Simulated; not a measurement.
# How long does CCSD(T) take for CH2GaMgN?

CH2GaMgN has 6 atoms, and is taken here as neutral and with spin multiplicity 1. A run at the CCSD(T)/def2-TZVP level (154 basis functions) took 84 s, on 2 threads of an Intel Xeon at 2.5 GHz (Skylake/Cascade Lake). Every run below took under five minutes.

Neighbour distances include: Ga–C 2.37 Å, Mg–N 2.06 Å, C–N 1.18 Å, Ga–H 1.89 Å. Single points, run with an electronic-structure code. Each run used 2 threads of an Intel Xeon at 2.5 GHz (Skylake/Cascade Lake).

| Method | Basis | Energy (hartree) | Correlation energy (hartree) | HOMO–LUMO gap (eV) | Dipole (D) | Wall time | Notes |
| --- | --- | --- | --- | --- | --- | --- | --- |
| PBE0 | def2-TZVPD (181 functions) | −2218.53789 | – | 4.68 | 2.54 | 12 s | also forces |
| CCSD(T) | def2-TZVP (154 functions) | −2217.16858 | −0.79595 | – | – | 84 s | 12 frozen orbitals |

No cost ratio is given, since the runs differ in settings.

The CCSD(T)/def2-TZVP run was launched with `dft run input.yaml --threads 2 --pin off --max-ram 4350MiB --events-out events.jsonl --progress --plain --runs-dir runs`.

Each time is the wall time of a single run on a host shared with other jobs, which makes it rough. The program was a development build of December 2026, and later builds may differ in speed. Unless noted, its times include a search for a lower state from other starts. Results belong to these settings; their convergence is not shown here.
